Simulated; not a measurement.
# Timings for CH3NNaSe: HF and r²SCAN

CH3NNaSe has 7 atoms, and is taken here with a charge of −1 and with spin multiplicity 1. A run at the r²SCAN-D4/def2-SVPD level (123 basis functions) needed 2.9 s, on 2 threads of an Arm Neoverse V1.

Neighbour distances include: Na–Se 2.83 Å, N–Se 1.83 Å, Na–C 2.95 Å, C–N 1.26 Å. Single points, computed with an electronic-structure code. Hardware for each run: 2 threads of an Arm Neoverse V1.

| Method | Basis | Energy (hartree) | Wall time | Notes |
| --- | --- | --- | --- | --- |
| r²SCAN-D4 | def2-SVPD (123 functions) | −2657.99744 | 2.9 s | no search from other starts |
| HF | STO-3G (40 functions) | −2626.06825 | 0.20 s |  |

No cost ratio is given, since the runs differ in settings.

The r²SCAN-D4/def2-SVPD run was launched with `dft run input.yaml --threads 2 --pin off --max-ram 4350MiB --events-out events.jsonl --progress --plain --runs-dir runs`.

Times are wall-clock times, each measured once on a shared host, where other jobs can slow it. The program was a development build of December 2026, and later builds may differ in speed. Unless noted, its times include a search for a lower state from other starts. Results belong to these settings; their convergence is not shown here.
